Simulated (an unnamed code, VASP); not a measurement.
# The cost of calculations on SiC3

The system is a crystal of composition SiC3. A relaxation of cell and atoms at the r²SCAN level (8 atoms, 8×6×6 k mesh) needed 8.0 min in the unnamed code, on 1 thread of an Intel Xeon at 2.5 GHz (Skylake/Cascade Lake).

Starting cell: 8 atoms, space group Pmm2, edges of 2.835, 4.712 and 4.911 Å, angles of 90°, 8.20 Å³ per atom. Relaxation of cell and atoms, computed with the unnamed code. Further output: fields on a grid. Settings: plane waves to 500 eV with PAW; an 8×6×6 k mesh; no spin polarisation. r²SCAN took 8.0 min on 1 thread of an Intel Xeon at 2.5 GHz (Skylake/Cascade Lake). Result: relaxed volume 8.34 Å³/atom, gap 0.30 eV.

Starting cell: 8 atoms, space group Pmm2, edges of 2.813, 4.675 and 4.872 Å, angles of 90°, 8.01 Å³ per atom. Relaxation of cell and atoms, computed with VASP 6.6.1. Settings: plane waves to 600 eV with PAW (C, Si); a 12×8×8 k mesh; no spin polarisation; LDA. Result: relaxed volume 8.06 Å³/atom, no gap.

A busy host probably lengthened the run of LDA.

The r²SCAN run was launched with `dft run input.yaml --threads 1 --pin off --max-ram 2560MiB --backend cpu --events-out ev --progress --plain --runs-dir out`.

Each time is the wall time of a single run on a host shared with other jobs, which makes it rough. The unnamed code was a development build of December 2026, and later builds may differ in speed. Gaps are read on the k mesh, which can miss the band edges. Results belong to these settings; their convergence is not shown here.
